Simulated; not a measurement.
# The cost of calculations on Na2CO3

The system is a crystal of composition Na2CO3. A relaxation of cell and atoms at the r²SCAN+rVV10 level (6 atoms, 8×8×6 k mesh) took 4.9 min, on 2 threads of an Intel Xeon at 2.5 GHz (Skylake/Cascade Lake).

Starting cell: 6 atoms, space group Cm, edges of 5.284, 5.284 and 5.208 Å, angles of 122.8°, 122.8° and 29.9°, 10.02 Å³ per atom. Relaxation of cell and atoms, run with an electronic-structure code. Settings: plane waves to 500 eV with PAW; an 8×8×6 k mesh; no spin polarisation. r²SCAN+rVV10 took 4.9 min on 2 threads of an Intel Xeon at 2.5 GHz (Skylake/Cascade Lake). Result: relaxed volume 9.83 Å³/atom, gap 4.18 eV.

Starting cell: 6 atoms, space group Cm, edges of 4.648, 4.648 and 5.941 Å, angles of 129.4°, 129.4° and 45.8°, 11.11 Å³ per atom. Relaxation of cell and atoms, computed with an electronic-structure code. Settings: plane waves to 420 eV with PAW; a 6×6×6 k mesh; no spin polarisation. PBEsol took 6.9 min on 2 threads of an Intel Xeon at 2.5 GHz (Skylake/Cascade Lake). Result: relaxed volume 10.02 Å³/atom, gap 3.52 eV.

The r²SCAN+rVV10 run was launched with `dft run input.yaml --threads 2 --pin off --max-ram 2211MiB --backend cpu --events-out ev --progress --plain --runs-dir out`.

Each time is the wall time of a single run on a shared host, where other jobs can slow it. The times of the program are those of a development build of December 2026. Gaps are read on the k mesh, which can miss the band edges. The results hold for the settings shown, and need not be converged.
